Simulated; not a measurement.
ZnNH2OF at 2 levels of theory: results, times and hardware

ZnNH2OF has 6 atoms, and is taken here as neutral and with spin multiplicity 1. A run at the r²SCAN-D4/def2-SVP level (83 basis functions) took 2.7 s, on 1 thread of an Arm Neoverse V1. Every run below took under ten seconds.

Neighbour distances include: Zn–F 1.78 Å, Zn–O 2.28 Å, Zn–N 2.01 Å, N–O 1.23 Å. Single points, run with an electronic-structure code. Hardware for each run: 1 thread of an Arm Neoverse V1.

Method     Basis                    Energy (hartree)  Wall time  Notes
r²SCAN-D4  def2-SVP (83 functions)  −2009.76193       2.7 s      no search from other starts
HF         STO-3G (35 functions)    −1983.81089       0.72 s

No ratio is drawn from the two times, since the runs differ in settings.

The r²SCAN-D4/def2-SVP run was launched with:
    dft run input.yaml --threads 1 --pin off --max-ram 2610MiB --events-out events.jsonl --progress --plain --runs-dir runs

Each time is the wall time of a single run on a host shared with other jobs, which makes it rough. The times of the program are those of a development build of December 2026. Unless noted, its times include a search for a lower state from other starts. Results belong to these settings; their convergence is not shown here.
